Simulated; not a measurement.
# What PBE and CCSD(T) cost for SnPNH8

SnPNH8 has 11 atoms, and is taken here as neutral and with spin multiplicity 1. A run at the CCSD(T)/def2-TZVPP level (235 basis functions) finished in 2.3 min, on 4 threads of an Arm Neoverse V1.

Neighbour distances: Sn–N 2.14 Å, Sn–H 1.69 to 1.72 Å, P–H 1.42 Å, N–H 1.02 to 1.19 Å. No bond of normal length joins SnNH6 and PH2, which come within 1.93 Å. The geometry comes from a search for a transition state. Single points, run with an electronic-structure code. Settings: core potential. Hardware for each run: 4 threads of an Arm Neoverse V1.

| Method | Basis | Energy (hartree) | Correlation energy (hartree) | HOMO–LUMO gap (eV) | Wall time | Notes |
| --- | --- | --- | --- | --- | --- | --- |
| BLYP-D4 | def2-TZVPP (235 functions) | −615.09889 | – | – | 2.0 s |  |
| PBE-D4 | def2-TZVPP (235 functions) | −614.94084 | – | – | 1.9 s |  |
| B97M-V | def2-TZVPP (235 functions) | −615.08369 | – | – | 8.5 s |  |
| r²SCAN-D4 | def2-TZVPP (235 functions) | −615.19607 | – | – | 3.8 s |  |
| B3LYP-D4 | def2-TZVPP (235 functions) | −615.28988 | – | – | 2.5 s |  |
| PBE0-D4 | def2-TZVPP (235 functions) | −614.98584 | – | 3.97 | 2.6 s |  |
| ωB97M-V | def2-TZVPP (235 functions) | −615.05134 | – | – | 8.0 s |  |
| B2PLYP | def2-TZVPP (235 functions) | −614.78152 | – | – | 5.5 s | 10 frozen orbitals |
| MP2 | def2-QZVPP (449 functions) | −614.14816 | −0.99853 | – | 18 s | 10 frozen orbitals |
| RPA@PBE | def2-TZVPP (235 functions) | −614.31580 | −1.23443 | – | 6.0 s | 10 frozen orbitals |
| CCSD(T) | def2-TZVPP (235 functions) | −613.95930 | −0.82481 | – | 2.3 min | 10 frozen orbitals |

At the same numerical settings on the same kind of machine, B2PLYP/def2-TZVPP took about 3.0 times as long as PBE-D4/def2-TZVPP, RPA@PBE/def2-TZVPP about 3.2 times and CCSD(T)/def2-TZVPP about 73 times. No ratio to PBE-D4/def2-TZVPP is drawn for MP2/def2-QZVPP, since the runs differ in settings.

The CCSD(T)/def2-TZVPP run was launched with `dft run in.yaml --threads 4 --pin off --events-out ev --progress --plain --max-ram 9574MiB`.

Times are wall-clock times, each measured once on a host shared with other jobs, which makes it rough. The times of the program are those of a development build of December 2026. Unless noted, its times include a search for a lower state from other starts. The results hold for the settings shown, and need not be converged.
